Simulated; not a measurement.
# C12H8I2: results and run times by method

C12H8I2 has 22 atoms, and is taken here with a charge of −1 and with spin multiplicity 2. A run at the PBE0-D4/def2-SVP level (260 basis functions) took 21 s, on 4 threads of an Arm Neoverse V2, building on an earlier run. Every run below took under a minute.

Neighbour distances: C–I 2.14 Å, C–C 1.39 to 1.49 Å, C–H 1.09 to 1.10 Å. No bond of normal length joins I and C12H8I, which come within 2.95 Å. Single points, computed with an electronic-structure code. Settings: def2-SVP (260 functions); unrestricted; no search from other starts; core potential; started from an earlier run. Each run used 4 threads of an Arm Neoverse V2.
- PBE-D4: 12 s; energy −1056.60116 hartree
- PBE0-D4: 21 s; energy −1056.69087 hartree

No cost ratio is given, because of a start from an earlier run. The highest filled level lies above zero in at least one run, where the extra charge is then held only by the finite basis.

The PBE0-D4 run was launched with `dft run in.yaml --threads 4 --pin off --events-out ev --progress --plain --max-ram 6963MiB`.

Times are wall-clock times, each measured once on a shared host, where other jobs can slow it. The program was a development build of December 2026, and later builds may differ in speed. Results belong to these settings; their convergence is not shown here.
